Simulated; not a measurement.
# InSi2H7O: results and run times by method

InSi2H7O has 11 atoms, and is taken here as neutral and with spin multiplicity 1. A run at the r²SCAN-D4/def2-SVP level (111 basis functions) needed 1.1 s, on 2 threads of an Intel Xeon 6975P-C (Granite Rapids). Every run below took under ten seconds.

Neighbour distances include: In–O 2.57 Å, Si–Si 2.32 Å, Si–O 1.64 Å, Si–H 1.47 to 1.49 Å. No bond of normal length joins InSi2H6O and H, which come within 1.71 Å. Single points, computed with an electronic-structure code. Each run used 2 threads of an Intel Xeon 6975P-C (Granite Rapids).

| Method | Basis | Energy (hartree) | HOMO–LUMO gap (eV) | Wall time | Notes |
| --- | --- | --- | --- | --- | --- |
| r²SCAN-D4 | def2-SVP (111 functions) | −848.27893 | 2.97 | 1.1 s | no search from other starts; core potential |
| HF | STO-3G (57 functions) | −6331.89261 | – | 0.36 s |  |

No cost ratio is given, since the runs differ in settings.

The r²SCAN-D4/def2-SVP run was launched with `dft run input.yaml --threads 2 --pin off --max-ram 4350MiB --events-out events.jsonl --progress --plain --runs-dir runs`.

Times are wall-clock times, each measured once on a shared host, where other jobs can slow it. The program was a development build of December 2026, and later builds may differ in speed. Unless noted, its times include a search for a lower state from other starts. The results hold for the settings shown, and need not be converged.
